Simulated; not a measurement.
# Al2O3 at 5 levels of theory: results, times and hardware

The system is a crystal of composition Al2O3. A run at the G₀W₀@PBEsol level (10 atoms, 4×2×4 k mesh) took 12 s, on one NVIDIA H100 GPU and 2 threads of an AMD EPYC 7R13 (Zen 3). Every run below took under five minutes.

Cell: 10 atoms, space group Pnnm, edges of 4.614, 9.563 and 3.120 Å, angles of 90°, 13.77 Å³ per atom. Single points, computed with an electronic-structure code. Settings: no spin polarisation.

| Method | Basis | k mesh | Gap (eV) | Pressure (GPa) | Largest force (eV/Å) | Wall time | Hardware | Notes |
| --- | --- | --- | --- | --- | --- | --- | --- | --- |
| PBE | PAW, 420 eV | 4×2×5 | 3.52 | 0.0 | 0.190 | 1.5 s | 4 threads, Arm Neoverse V1 | also forces and stress |
| r²SCAN | PAW, 500 eV | 4×2×6 | 4.12 | −4.1 | 0.209 | 11 s | 2 threads, Intel Xeon Platinum 8259CL (Cascade Lake) | also forces and stress |
| HSE06 | PAW, 420 eV | 4×2×6 | 5.21 | −4.2 | 0.211 | 37 s | 1 × NVIDIA H100 + 2 threads, AMD EPYC 7R13 (Zen 3) | also forces, stress and bands on a path |
| PBE0 | PAW, 420 eV | 4×2×6 | 5.96 | −4.3 | 0.211 | 40 s | 1 × NVIDIA H100 + 2 threads, AMD EPYC 7R13 (Zen 3) | also forces, stress and bands on a path |
| G₀W₀@PBEsol | PAW, 420 eV | 4×2×4 | 6.02 | – | – | 12 s | 1 × NVIDIA H100 + 2 threads, AMD EPYC 7R13 (Zen 3) | 266 empty bands; screening to 90 eV; contour deformation |

No ratio to PBE is drawn for the higher levels, since the runs differ in hardware and settings. The 6.02 eV of G₀W₀@PBEsol is a quasiparticle gap; its starting point has 3.43 eV.

The starting cell is the same as above. Relaxations of cell and atoms, computed with an electronic-structure code. Settings: a 6×3×9 k mesh; no spin polarisation. Each one ran with 4 threads of an Arm Neoverse V2.

| Method | Basis | Relaxed volume (Å³/atom) | Gap (eV) | Wall time | Notes |
| --- | --- | --- | --- | --- | --- |
| PBE | PAW, 420 eV | 13.84 | 3.41 | 31 s |  |
| r²SCAN | PAW, 500 eV | 13.32 | 4.12 | 78 s | also fields on a grid |

No cost ratio is given, since the runs differ in settings.

The r²SCAN (relaxation) run was launched with `dft run input.yaml --threads 4 --pin off --max-ram 11264MiB --backend cpu --events-out ev --progress --plain --runs-dir out`.

Each time is the wall time of a single run on a shared host, where other jobs can slow it. Other jobs may have used the GPU too. The times of the program are those of a development build of December 2026. Gaps are read on the k mesh, which can miss the band edges. The results hold for the settings shown, and need not be converged.
